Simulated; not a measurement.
# The cost of calculations on CsAsO3

The system is a crystal of composition CsAsO3. A relaxation of cell and atoms at the r²SCAN level (10 atoms, 6×6×2 k mesh) needed 2.1 min, on 1 thread of an Arm Neoverse V2.

Starting cell: 10 atoms, space group P-31m, edges of 5.041, 5.041 and 9.994 Å, angles of 90°, 90° and 120°, 22.00 Å³ per atom. Relaxations of cell and atoms, computed with an electronic-structure code. Settings: no spin polarisation.
- PBE (plane waves to 420 eV with PAW; 6×6×4 mesh): 5.1 min on 1 thread of an Intel Xeon Platinum 8259CL (Cascade Lake); relaxed volume 23.24 Å³/atom, gap 2.04 eV
- r²SCAN (plane waves to 500 eV with PAW; 6×6×2 mesh): 2.1 min on 1 thread of an Arm Neoverse V2; relaxed volume 21.68 Å³/atom, gap 2.74 eV

No ratio is drawn from the two times, since the runs differ in hardware and settings.

The r²SCAN run was launched with `dft run input.yaml --threads 1 --pin off --max-ram 3072MiB --backend cpu --events-out ev --progress --plain --runs-dir out`.

Each time is the wall time of a single run on a shared host, where other jobs can slow it. The program was a development build of December 2026, and later builds may differ in speed. Gaps are read on the k mesh, which can miss the band edges. Results belong to these settings; their convergence is not shown here.
